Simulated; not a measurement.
# MgCl2 at 10 levels of theory: results, times and hardware

MgCl2 has 3 atoms, and is taken here with a charge of +1 and with spin multiplicity 4, which need not be its ground state. A run at the CCSD(T)/def2-TZVPP level (116 basis functions) needed 6.5 s, on 4 threads of an Arm Neoverse V2, building on an earlier run. Every run below took under ten seconds.

Neighbour distances: Cl–Cl 2.43 Å, Mg–Cl 2.75 Å. Single points, computed with an electronic-structure code. Settings: unrestricted; no search from other starts. Hardware for each run: 4 threads of an Arm Neoverse V2.

| Method | Basis | Energy (hartree) | Correlation energy (hartree) | Wall time | Notes |
| --- | --- | --- | --- | --- | --- |
| LDA | def2-TZVP (106 functions) | −1116.21751 | – | 0.45 s | started from an earlier run |
| PBE-D4 | def2-TZVP (106 functions) | −1119.65150 | – | 0.85 s | started from an earlier run |
| r²SCAN-D4 | def2-TZVP (106 functions) | −1120.05433 | – | 2.1 s | started from an earlier run |
| HF | STO-3G (27 functions) | −1106.04029 | – | 0.10 s |  |
| HSE06-D4 | def2-TZVP (106 functions) | −1119.70674 | – | 1.3 s | started from an earlier run |
| r²SCAN0-D4 | def2-TZVP (106 functions) | −1120.03110 | – | 5.0 s | started from an earlier run |
| r²SCANh-D4 | def2-TZVP (106 functions) | −1120.04476 | – | 2.6 s | started from an earlier run |
| MP2 | def2-TZVP (106 functions) | −1118.80624 | −0.49928 | 0.70 s | 11 frozen orbitals; started from an earlier run |
| RPA@PBE | def2-TZVP (106 functions) | −1119.15279 | −0.90903 | 1.1 s | 11 frozen orbitals; started from an earlier run |
| CCSD(T) | def2-TZVPP (116 functions) | −1118.88517 | −0.57805 | 6.5 s | 11 frozen orbitals; started from an earlier run |

No ratio to PBE-D4/def2-TZVP is drawn for the higher levels, because of different settings or a start from an earlier run.

The CCSD(T)/def2-TZVPP run was launched with `dft run in.yaml --threads 4 --pin off --events-out ev --progress --plain --max-ram 3916MiB`.

Each time is the wall time of a single run on a shared host, where other jobs can slow it. The times of the program are those of a development build of December 2026. Results belong to these settings; their convergence is not shown here.
